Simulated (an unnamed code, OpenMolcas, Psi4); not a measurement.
# How long does CCSD(T) take for CH6Al?

CH6Al has 8 atoms, and is taken here with a charge of −1 and with spin multiplicity 1. A run at the CCSD(T)/def2-TZVPPD level (187 basis functions) needed 10 s in the unnamed code, on 4 threads of an Arm Neoverse V1, building on an earlier run.

Neighbour distances: Al–C 2.03 Å, Al–H 1.64 Å, C–H 1.10 Å. Single points, computed with the unnamed code. Settings: no search from other starts; started from an earlier run. Hardware for each run: 4 threads of an Arm Neoverse V1.

| Method | Basis | Energy (hartree) | Correlation energy (hartree) | HOMO–LUMO gap (eV) | Wall time | Notes |
| --- | --- | --- | --- | --- | --- | --- |
| PBE-D4 | def2-TZVPD (134 functions) | −283.98444 | – | 4.51 | 0.65 s |  |
| r²SCAN-D4 | def2-TZVPD (134 functions) | −284.13349 | – | 5.51 | 1.6 s | also forces |
| HF | def2-TZVPD (134 functions) | −283.30271 | – | 10.26 | 0.30 s |  |
| HSE06-D4 | def2-TZVPD (134 functions) | −284.01049 | – | 5.50 | 0.90 s |  |
| PBE0-D4 | def2-TZVPD (134 functions) | −284.02057 | – | 6.18 | 0.75 s |  |
| ωB97M-V | def2-TZVPD (134 functions) | −284.12917 | – | 8.87 | 2.9 s |  |
| MP2 | def2-TZVPD (134 functions) | −283.59404 | −0.29132 | – | 0.50 s | 6 frozen orbitals |
| RPA@PBE | def2-TZVPD (134 functions) | −283.83338 | −0.55627 | – | 1.4 s | 6 frozen orbitals |
| CCSD(T) | def2-TZVPPD (187 functions) | −283.66226 | −0.35810 | – | 10 s | 6 frozen orbitals |

No ratio to PBE-D4/def2-TZVPD is drawn for the higher levels, because of different settings or a start from an earlier run.

Another geometry was used too. Neighbour distances: Al–C 2.05 Å, Al–H 1.63 Å, C–H 1.10 Å. Single points with forces, run with the unnamed code. Each one ran with 1 thread of an Arm Neoverse V2.

| Method | Basis | Energy (hartree) | Correlation energy (hartree) | HOMO–LUMO gap (eV) | Wall time | Notes |
| --- | --- | --- | --- | --- | --- | --- |
| PBE | STO-3G (20 functions) | −280.40038 | – | 11.87 | 1.7 s |  |
| CCSDT | ANO-RCC-VDZ (34 functions) | −283.86645 | −0.17783 | – | 7.5 s | 6 frozen orbitals; density fitting; scalar-relativistic |

No ratio is drawn from the two times, since the runs differ in settings. The highest filled level lies above zero in at least one run, where the extra charge is then held only by the finite basis.

The geometry is the same as just above. Single points, computed with Psi4 1.11.

| Method | Basis | Energy (hartree) | Correlation energy (hartree) | HOMO–LUMO gap (eV) | Notes |
| --- | --- | --- | --- | --- | --- |
| SVWN5 | pcseg-1 (62 functions) | −282.66295 | – | 5.46 |  |
| M11-L | 6-31G** (64 functions) | −284.11793 | – | 5.64 | density fitting; Cartesian functions; also forces |
| B3LYP | 6-31G* (46 functions) | −284.16959 | – | 7.54 | Cartesian functions; also forces |
| MP4 | 2ZaPa-NR (81 functions) | −283.57996 | −0.29843 | – | 6 frozen orbitals |
| CCSD(T) | def2-TZVP (104 functions) | −283.63819 | −0.33873 | – | 6 frozen orbitals |

No ratio to SVWN5/pcseg-1 is drawn for the higher levels, since the runs differ in hardware or settings.

Another geometry was used too. Neighbour distances: Al–C 2.05 Å, Al–H 1.62 to 1.63 Å, C–H 1.10 Å. Single points, run with OpenMolcas 26.06. Each run used 1 thread of an Arm Neoverse V2.

| Method | Basis | Energy (hartree) | Correlation energy (hartree) | HOMO–LUMO gap (eV) | Notes |
| --- | --- | --- | --- | --- | --- |
| PBE | cc-pVTZ (148 functions) | −283.97642 | – | 5.64 | also forces |
| HF | def2-SVP (62 functions) | −283.17161 | – | 13.94 | also forces |
| PBE0 | def2-SVP (62 functions) | −283.88130 | – | 8.13 | also forces |
| MP2 | 3-21G (34 functions) | −281.85244 | −0.14178 | – | 6 frozen orbitals |
| CCSD | def2-TZVP (104 functions) | −283.63001 | −0.32894 | – | 6 frozen orbitals; Cholesky decomposition |

No ratio to PBE/cc-pVTZ is drawn for PBE0/def2-SVP, MP2/3-21G or CCSD/def2-TZVP, since the runs differ in settings.

The CCSD(T)/def2-TZVPPD run was launched with `dft run in.yaml --threads 4 --pin off --events-out ev --progress --plain --max-ram 3916MiB`.

Times are wall-clock times, each measured once on a shared host, where other jobs can slow it. The times of the unnamed code are those of a development build of December 2026. Unless noted, its times include a search for a lower state from other starts. Results belong to these settings; their convergence is not shown here.
